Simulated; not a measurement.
How long does CCSD(T) take for Ga2H2Cl4?

Ga2H2Cl4 (SMILES [Cl][Ga-]1([Cl])[Cl+][GaH2-][Cl+]1) has 8 atoms, and is taken here as neutral and with spin multiplicity 1. A run at the CCSD(T)/def2-SVP level (146 basis functions) needed 41 s, on 2 threads of an Arm Neoverse V2. Every run below took under a minute.

Neighbour distances: Ga–Cl 2.13 to 2.40 Å, Ga–H 1.55 Å. Single points, run with an electronic-structure code. Hardware for each run: 2 threads of an Arm Neoverse V2.

Method   Basis                       Energy (hartree)  Correlation energy (hartree)  Wall time  Notes
MP2      def2-TZVPP (292 functions)  −5687.18119       −1.21024                      16 s       38 frozen orbitals
CCSD(T)  def2-SVP (146 functions)    −5685.86590       −1.01790                      41 s       38 frozen orbitals

No ratio is drawn from the two times, since the runs differ in settings.

Another geometry was used too. Neighbour distances: Ga–Cl 2.07 to 2.33 Å, Ga–H 1.55 Å. Single point, computed with an electronic-structure code. Settings: def2-SVP (146 functions); no search from other starts. r²SCAN-D4 took 4.2 s on 2 threads of an Arm Neoverse V2. Result: energy −5690.76128 hartree, HOMO–LUMO gap 5.51 eV.

The CCSD(T)/def2-SVP run was launched with:
    dft run input.yaml --threads 2 --pin off --max-ram 6090MiB --events-out events.jsonl --progress --plain --runs-dir runs

Each time is the wall time of a single run on a shared host, where other jobs can slow it. The program was a development build of December 2026, and later builds may differ in speed. Unless noted, its times include a search for a lower state from other starts. The results hold for the settings shown, and need not be converged.
